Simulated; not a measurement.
# In31SbAs32: results and run times by method

The system is a supercell of composition In31SbAs32 with a charge of +1 per cell. A run at the HSE06 level (64 atoms, 1×1×1 shifted k mesh) needed 1.7 min, on one NVIDIA GB200 GPU and 8 threads of an Arm Neoverse V2. Every run below took under five minutes.

Cell: 64 atoms, edges of 12.175 Å, angles of 90°, 28.20 Å³ per atom. Single point with forces, populations and analysis of states, computed with an electronic-structure code. Settings: plane waves to 420 eV with PAW; a 1×1×1 shifted k mesh; spin-polarised; symmetry off. HSE06 took 1.7 min on one NVIDIA GB200 GPU and 8 threads of an Arm Neoverse V2. Result: largest force 0.113 eV/Å.

At one k point in this cell, the results of HSE06 may be off.

Starting cell: 64 atoms, edges of 12.175 Å, angles of 90°, 28.20 Å³ per atom. Its atoms' positions may differ from those above. Relaxation of the atoms, run with an electronic-structure code. Further output: populations. Settings: plane waves to 420 eV with PAW; a 1×1×1 shifted k mesh; spin-polarised; symmetry off. PBEsol took 6.3 s on one NVIDIA GB200 GPU and 8 threads of an Arm Neoverse V2. Result: gap 0.14 eV, net moment 1.00 μB.

The HSE06 run was launched with `dft run in.yaml --threads 8 --pin off --max-ram 118750MiB --runs-dir r --events-out ev --progress --plain --backend cuda --devices 0, --max-vram 170GiB`.

Times are wall-clock times, each measured once on a shared host, where other jobs can slow it. Other jobs may have used the GPU too. The program was a development build of December 2026, and later builds may differ in speed. With spin, its times can include a search for a lower state. Gaps lie between the cell's highest filled and lowest empty level on the k mesh. Results belong to these settings; their convergence is not shown here.
